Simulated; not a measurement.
# What PBE and PBE0 cost for KBrF4

The system is a crystal of composition KBrF4. A run at the PBE0 level (12 atoms, 4×4×4 k mesh) needed 41 s, on 4 threads of an AMD EPYC 9R45 (Zen 5).

Starting cell: 12 atoms, space group I4/mcm, edges of 7.060 Å, angles of 128.2°, 128.2° and 76.3°, 17.61 Å³ per atom. Relaxations of cell and atoms, run with an electronic-structure code. Settings: no spin polarisation.
- PBE (plane waves to 420 eV with PAW; 4×4×4 mesh): 73 s on 1 thread of an Arm Neoverse V1; relaxed volume 18.87 Å³/atom, gap 3.22 eV
- r²SCAN (plane waves to 500 eV with PAW (an earlier set); 6×6×6 mesh): 18 s on 4 threads of an AMD EPYC 9R45 (Zen 5); relaxed volume 17.54 Å³/atom, gap 3.79 eV

No cost ratio is given, since the runs differ in hardware and settings.

Another cell: 12 atoms, space group I4/mcm, edges of 7.042 Å, angles of 128°, 128° and 76.6°, 17.54 Å³ per atom. Single point with forces, stress, DOS, Bader charges, populations and fields on a grid, run with an electronic-structure code. Settings: plane waves to 420 eV with PAW (an earlier set); a 4×4×4 k mesh; no spin polarisation. PBE0 took 41 s on 4 threads of an AMD EPYC 9R45 (Zen 5). Result: gap 5.89 eV, pressure −0.6 GPa, largest force 0.456 eV/Å.

The PBE0 run was launched with `dft run input.yaml --threads 4 --pin off --max-ram 10240MiB --backend cpu --events-out ev --progress --plain --runs-dir out`.

Times are wall-clock times, each measured once on a host shared with other jobs, which makes it rough. The times of the program are those of a development build of December 2026. Gaps are read on the k mesh, which can miss the band edges. The results hold for the settings shown, and need not be converged.
